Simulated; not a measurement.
The cost of calculations on C10H8CrO4

C10H8CrO4 has 23 atoms, and is taken here as neutral and with spin multiplicity 1. A run at the MP2/def2-SVP level (267 basis functions) took 33 s, on 4 threads of an Arm Neoverse N1, building on an earlier run. Every run below took under five minutes.

Neighbour distances: Cr–C 1.83 to 2.27 Å, C–O 1.17 to 1.42 Å, C–C 1.42 to 1.43 Å, C–H 1.10 to 1.11 Å. Single points, computed with an electronic-structure code. Settings: no search from other starts; started from an earlier run. Each run used 4 threads of an Arm Neoverse N1.

Method     Basis                      Energy (hartree)  Correlation energy (hartree)  HOMO–LUMO gap (eV)  Dipole (D)  Wall time  Notes
PBE-D4     def2-TZVP (527 functions)  −1730.64965       –                             3.10                5.70        34 s       also forces
r²SCAN-D4  def2-TZVP (527 functions)  −1731.24298       –                             3.35                –           51 s
HF         6-31G (169 functions)      −1725.50642       –                             10.29               –           10 s
B3LYP-D4   6-31G (169 functions)      −1731.04232       –                             4.56                –           14 s
PBE0-D4    def2-TZVP (527 functions)  −1730.60772       –                             4.96                5.83        1.8 min    also forces
MP2        def2-SVP (267 functions)   −1727.91801       −2.64792                      –                   –           33 s       19 frozen orbitals

No ratio to PBE-D4/def2-TZVP is drawn for the higher levels, because of different settings or a start from an earlier run.

The MP2/def2-SVP run was launched with:
    dft run in.yaml --threads 4 --pin off --events-out ev --progress --plain --max-ram 9574MiB

Times are wall-clock times, each measured once on a shared host, where other jobs can slow it. The program was a development build of December 2026, and later builds may differ in speed. The results hold for the settings shown, and need not be converged.
